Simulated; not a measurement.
# C7H14O2 at 2 levels of theory: results, times and hardware

C7H14O2 (SMILES CCC(=O)OCC(C)C) has 23 atoms, and is taken here as neutral and with spin multiplicity 3, which need not be its ground state. A run at the PBE0/def2-SVPD level (298 basis functions) needed 26 s, on 4 threads of an Arm Neoverse V1. Every run below took under a minute.

Neighbour distances: C–O 1.22 to 1.44 Å, C–C 1.52 to 1.53 Å, C–H 1.11 Å. Single point, computed with an electronic-structure code. Settings: def2-SVPD (298 functions); unrestricted. PBE0 took 26 s on 4 threads of an Arm Neoverse V1. Result: energy −424.67691 hartree.

Another geometry was used too. Neighbour distances: C–O 1.20 to 1.43 Å, C–C 1.51 to 1.53 Å, C–H 1.09 to 1.10 Å. Single point, run with an electronic-structure code. Settings: def2-SVP (196 functions); unrestricted; no search from other starts. r²SCAN-D4 took 8.1 s on 4 threads of an Arm Neoverse V1. Result: energy −424.89177 hartree.

The PBE0/def2-SVPD run was launched with `dft run input.yaml --threads 4 --pin off --max-ram 8700MiB --events-out events.jsonl --progress --plain --runs-dir runs`.

Times are wall-clock times, each measured once on a host shared with other jobs, which makes it rough. The times of the program are those of a development build of December 2026. Unless noted, its times include a search for a lower state from other starts. Results belong to these settings; their convergence is not shown here.
